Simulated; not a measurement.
# ZrH2OClF3: results and run times by method

ZrH2OClF3 has 8 atoms, and is taken here as neutral and with spin multiplicity 1. A geometry optimisation at the PBE0-D4/def2-SVP level (115 basis functions) finished in 32 s, on 4 threads of an Arm Neoverse V1. Every run below took under a minute.

Neighbour distances at the start include: Zr–Cl 2.49 Å, Zr–F 1.89 Å, Zr–O 1.89 Å, F–H 0.93 Å. No bond of normal length joins ZrHOClF2 and HF, which come within 2.57 Å. Geometry optimisation, computed with an electronic-structure code. Settings: def2-SVP (115 functions); core potential. PBE0-D4 took 32 s on 4 threads of an Arm Neoverse V1. Result: energy −882.58353 hartree, dipole 3.27 D.

Neighbour distances at the start include: Zr–Cl 2.49 Å, Zr–F 1.91 Å, Zr–O 1.90 Å, F–H 0.93 Å. No bond of normal length joins ZrHOClF2 and HF, which come within 2.56 Å. Geometry optimisation, computed with an electronic-structure code. Settings: def2-SVP (115 functions); core potential. PBE took 19 s on 4 threads of an Arm Neoverse V1. Result: energy −882.57609 hartree, dipole 1.91 D.

The PBE0-D4 run was launched with `dft run input.yaml --threads 4 --pin off --max-ram 5120MiB --backend cpu --events-out ev --progress --plain --runs-dir out`.

Each time is the wall time of a single run on a shared host, where other jobs can slow it. The program was a development build of December 2026, and later builds may differ in speed. Unless noted, its times include a search for a lower state from other starts. The results hold for the settings shown, and need not be converged.
